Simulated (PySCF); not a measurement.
# AlGeH4OCl3 at 9 levels of theory: results, times and hardware

AlGeH4OCl3 has 10 atoms, and is taken here as neutral and with spin multiplicity 1. A run at the CCSD(T)/def2-SVP level (138 basis functions) took 2.1 min in PySCF, on 2 threads of an Intel Xeon Platinum 8375C (Ice Lake).

Neighbour distances include: Ge–O 1.86 Å, Al–Cl 2.10 to 2.12 Å, Al–O 1.88 Å, Ge–H 1.52 to 1.53 Å. Single points, run with PySCF 2.14.0. Settings: density fitting. Each run used 2 threads of an Intel Xeon Platinum 8375C (Ice Lake).

| Method | Basis | Energy (hartree) | Correlation energy (hartree) | HOMO–LUMO gap (eV) | Dipole (D) | Wall time | Notes |
| --- | --- | --- | --- | --- | --- | --- | --- |
| PBE-D4 | def2-TZVPP (303 functions) | −3776.92298 | – | 4.69 | 6.63 | 29 s |  |
| SVWN5 | def2-TZVPP (303 functions) | −3768.82568 | – | 4.57 | 6.66 | 21 s |  |
| r²SCAN-D4 | def2-TZVPP (303 functions) | −3777.86804 | – | 5.38 | 6.81 | 46 s |  |
| B3LYP-D4 | def2-TZVPP (303 functions) | −3778.15493 | – | 6.39 | 6.84 | 22 s |  |
| PBE0-D4 | def2-TZVPP (303 functions) | −3777.11947 | – | 6.95 | 6.86 | 21 s |  |
| ωB97M-V | def2-TZVPP (303 functions) | −3777.80105 | – | 10.98 | 6.91 | 1.7 min |  |
| PBE-QIDH | def2-TZVPP (303 functions) | −3776.44551 | – | – | – | 23 s | 30 frozen orbitals |
| MP2 | def2-TZVPP (303 functions) | −3774.49586 | −1.14578 | – | – | 7.8 s | 30 frozen orbitals |
| CCSD(T) | def2-SVP (138 functions) | −3773.38738 | −0.95092 | – | – | 2.1 min | 30 frozen orbitals |

At the same numerical settings on the same kind of machine, ωB97M-V/def2-TZVPP took about 3.6 times as long as PBE-D4/def2-TZVPP, PBE-QIDH/def2-TZVPP about 0.81 times and MP2/def2-TZVPP about 0.27 times. A ratio under one can come from fewer iterations or a quieter host. No ratio to PBE-D4/def2-TZVPP is drawn for CCSD(T)/def2-SVP, since the runs differ in settings.

The CCSD(T)/def2-SVP run was launched with `python input.py`.

Times are wall-clock times, each measured once on a shared host, where other jobs can slow it. The results hold for the settings shown, and need not be converged.
